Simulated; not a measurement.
# What HF and r²SCAN cost for CH3FInS

CH3FInS (SMILES [CH2]S.[F][In]) has 7 atoms, and is taken here as neutral and with spin multiplicity 2. A run at the r²SCAN-D4/def2-SVP level (87 basis functions) needed 2.2 s, on 2 threads of an Intel Xeon Platinum 8375C (Ice Lake).

Neighbour distances: In–F 2.05 Å, C–S 1.73 Å, S–H 1.34 Å, C–H 1.08 Å. No bond of normal length joins CH3S and InF, which come within 2.75 Å. Single points, run with an electronic-structure code. Settings: unrestricted. Hardware for each run: 2 threads of an Intel Xeon Platinum 8375C (Ice Lake).

| Method | Basis | Energy (hartree) | Wall time | Notes |
| --- | --- | --- | --- | --- |
| r²SCAN-D4 | def2-SVP (87 functions) | −727.81929 | 2.2 s | no search from other starts; core potential |
| HF | STO-3G (49 functions) | −6213.14142 | 1.4 s |  |

No ratio is drawn from the two times, since the runs differ in settings.

The r²SCAN-D4/def2-SVP run was launched with `dft run input.yaml --threads 2 --pin off --max-ram 4350MiB --events-out events.jsonl --progress --plain --runs-dir runs`.

Times are wall-clock times, each measured once on a shared host, where other jobs can slow it. The program was a development build of December 2026, and later builds may differ in speed. Unless noted, its times include a search for a lower state from other starts. Results belong to these settings; their convergence is not shown here.
